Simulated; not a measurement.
# What LDA and CCSD(T) cost for C6H14FGa

C6H14FGa (SMILES C[CH](C)[Ga]([F])[CH](C)C) has 22 atoms, and is taken here as neutral and with spin multiplicity 1. A run at the CCSD(T)/def2-TZVPP level (461 basis functions) finished in 21 s, on one NVIDIA H100 GPU and 4 threads of an AMD EPYC 7R13 (Zen 3).

Neighbour distances: Ga–F 1.78 Å, Ga–C 1.98 Å, C–C 1.52 to 1.53 Å, C–H 1.09 to 1.10 Å. Single points, computed with an electronic-structure code. Each run used one NVIDIA H100 GPU and 4 threads of an AMD EPYC 7R13 (Zen 3).

| Method | Basis | Energy (hartree) | Correlation energy (hartree) | HOMO–LUMO gap (eV) | Dipole (D) | Wall time | Notes |
| --- | --- | --- | --- | --- | --- | --- | --- |
| LDA | def2-TZVPP (461 functions) | −2256.02191 | – | 4.00 | – | 1.9 s |  |
| revPBE-D4 | def2-TZVPP (461 functions) | −2261.74865 | – | 4.29 | – | 2.1 s |  |
| B97M-V | def2-TZVPP (461 functions) | −2261.55000 | – | 4.51 | – | 2.7 s |  |
| r²SCAN-D4 | def2-TZVPP (461 functions) | −2261.75136 | – | 4.64 | 2.60 | 2.5 s | also forces |
| CAM-B3LYP-D4 | def2-TZVPP (461 functions) | −2261.91834 | – | 8.31 | – | 2.9 s |  |
| HSE06-D4 | def2-TZVPP (461 functions) | −2261.29794 | – | 5.39 | – | 3.7 s |  |
| PBE0-D4 | def2-TZVPP (461 functions) | −2261.31895 | – | 6.15 | – | 1.9 s |  |
| B2PLYP | def2-TZVPP (461 functions) | −2261.29933 | – | – | – | 2.7 s | 16 frozen orbitals |
| MP2 | def2-QZVPP (908 functions) | −2260.15980 | −1.88255 | – | – | 6.5 s | 16 frozen orbitals |
| RPA@PBE | def2-TZVPP (461 functions) | −2260.63331 | −2.51230 | – | – | 3.0 s | 16 frozen orbitals |
| CCSD(T) | def2-TZVPP (461 functions) | −2259.88897 | −1.66749 | – | – | 21 s | 16 frozen orbitals |

No ratio to LDA/def2-TZVPP is drawn for the higher levels, because of different settings or a GPU on a shared host.

The CCSD(T)/def2-TZVPP run was launched with `dft run in.yaml --threads 4 --pin off --events-out ev --progress --plain --max-ram 46080MiB --backend cuda --devices 0, --max-vram 37GiB`.

Times are wall-clock times, each measured once on a host shared with other jobs, which makes it rough. Other jobs may have used the GPU too. The program was a development build of December 2026, and later builds may differ in speed. Unless noted, its times include a search for a lower state from other starts. Results belong to these settings; their convergence is not shown here.
